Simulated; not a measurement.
The cost of calculations on CH2SSi2

CH2SSi2 has 6 atoms, and is taken here as neutral and with spin multiplicity 1. A run at the CCSD(T)/def2-TZVPP level (185 basis functions) took 69 s, on 2 threads of an Arm Neoverse N1. Every run below took under five minutes.

Neighbour distances: Si–S 2.05 Å, C–S 1.63 Å, Si–C 1.66 Å, Si–H 1.48 Å. Single points, computed with an electronic-structure code. Settings: def2-TZVPP (185 functions). Each one ran with 2 threads of an Arm Neoverse N1.

Method     Energy (hartree)  Correlation energy (hartree)  HOMO–LUMO gap (eV)  Wall time  Notes
PBE-D4     −1015.89426       –                             –                   4.9 s
r²SCAN-D4  −1016.29233       –                             –                   10 s
B3LYP-D4   −1016.46233       –                             –                   5.5 s
PBE0-D4    −1015.96361       –                             2.60                6.0 s
ωB97M-V    −1016.30636       –                             –                   18 s
CCSD(T)    −1014.93292       −0.63059                      –                   69 s       16 frozen orbitals

With matching settings and hardware, r²SCAN-D4 took about 2.1 times as long as PBE-D4, ωB97M-V about 3.6 times and CCSD(T) about 14 times.

The CCSD(T) run was launched with:
    dft run in.yaml --threads 2 --pin off --events-out ev --progress --plain --max-ram 4352MiB

Each time is the wall time of a single run on a shared host, where other jobs can slow it. The times of the program are those of a development build of December 2026. Unless noted, its times include a search for a lower state from other starts. The results hold for the settings shown, and need not be converged.
